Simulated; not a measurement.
# CaGeTe2: results and run times by method

The system is a crystal of composition CaGeTe2. A run at the G₀W₀@PBE level (4 atoms, 4×4×2 k mesh) took 5.8 min, on 2 threads of an Arm Neoverse N1. Every run below took under ten minutes.

Cell: 4 atoms, space group P4/mmm, edges of 4.375, 4.375 and 6.255 Å, angles of 90°, 29.94 Å³ per atom. Single points, run with an electronic-structure code. Settings: no spin polarisation. Each one ran with 2 threads of an Arm Neoverse N1.

| Method | Basis | k mesh | Gap (eV) | Pressure (GPa) | Wall time | Notes |
| --- | --- | --- | --- | --- | --- | --- |
| PBE | PAW, 420 eV | 6×6×4 | 0.77 | 0.4 | 16 s | also forces, stress, bands on a path and fields on a grid |
| r²SCAN | PAW, 500 eV | 6×6×4 | 0.78 | 0.0 | 20 s | also forces, stress and bands on a path |
| HSE06 | PAW, 420 eV | 4×4×4 | 1.10 | −0.2 | 3.9 min | also forces, stress and bands on a path |
| PBE0 | PAW, 420 eV | 4×4×4 | 1.69 | −0.2 | 3.9 min | also forces, stress and bands on a path |
| G₀W₀@PBE | PAW, 420 eV | 4×4×2 | 0.92 | – | 5.8 min | 357 empty bands; screening to 120 eV; contour deformation |

No ratio to PBE is drawn for the higher levels, since the runs differ in settings. The 0.92 eV of G₀W₀@PBE is a quasiparticle gap; its starting point has 0.62 eV.

Starting cell: 4 atoms, space group P4/mmm, edges of 4.390, 4.390 and 6.277 Å, angles of 90°, 30.25 Å³ per atom. Relaxation of cell and atoms, run with an electronic-structure code. Further output: fields on a grid. Settings: plane waves to 500 eV with PAW; a 6×6×4 k mesh; no spin polarisation. r²SCAN took 67 s on 2 threads of an Arm Neoverse N1. Result: relaxed volume 29.94 Å³/atom, gap 0.78 eV.

The G₀W₀@PBE run was launched with `dft run input.yaml --threads 2 --pin off --max-ram 2211MiB --backend cpu --events-out ev --progress --plain --runs-dir out`.

Times are wall-clock times, each measured once on a host shared with other jobs, which makes it rough. The program was a development build of December 2026, and later builds may differ in speed. Gaps are read on the k mesh, which can miss the band edges. Results belong to these settings; their convergence is not shown here.
